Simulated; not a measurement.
# CH3NSi2: results and run times by method

CH3NSi2 has 7 atoms, and is taken here as neutral and with spin multiplicity 1. A run at the r²SCAN-D4/def2-SVP level (79 basis functions) needed 2.3 s, on 1 thread of an Intel Xeon at 2.7 GHz. Every run below took under ten seconds.

Neighbour distances include: Si–N 1.61 Å, Si–C 1.79 Å, C–N 1.37 Å, Si–H 1.45 to 1.47 Å. Single points, run with an electronic-structure code. Each one ran with 1 thread of an Intel Xeon at 2.7 GHz.

| Method | Basis | Energy (hartree) | HOMO–LUMO gap (eV) | Wall time | Notes |
| --- | --- | --- | --- | --- | --- |
| r²SCAN-D4 | def2-SVP (79 functions) | −673.14393 | 1.22 | 2.3 s | no search from other starts |
| HF | STO-3G (31 functions) | −663.87177 | – | 0.28 s |  |

No ratio is drawn from the two times, since the runs differ in settings.

The r²SCAN-D4/def2-SVP run was launched with `dft run input.yaml --threads 1 --pin off --max-ram 2610MiB --events-out events.jsonl --progress --plain --runs-dir runs`.

Times are wall-clock times, each measured once on a shared host, where other jobs can slow it. The program was a development build of December 2026, and later builds may differ in speed. Unless noted, its times include a search for a lower state from other starts. The results hold for the settings shown, and need not be converged.
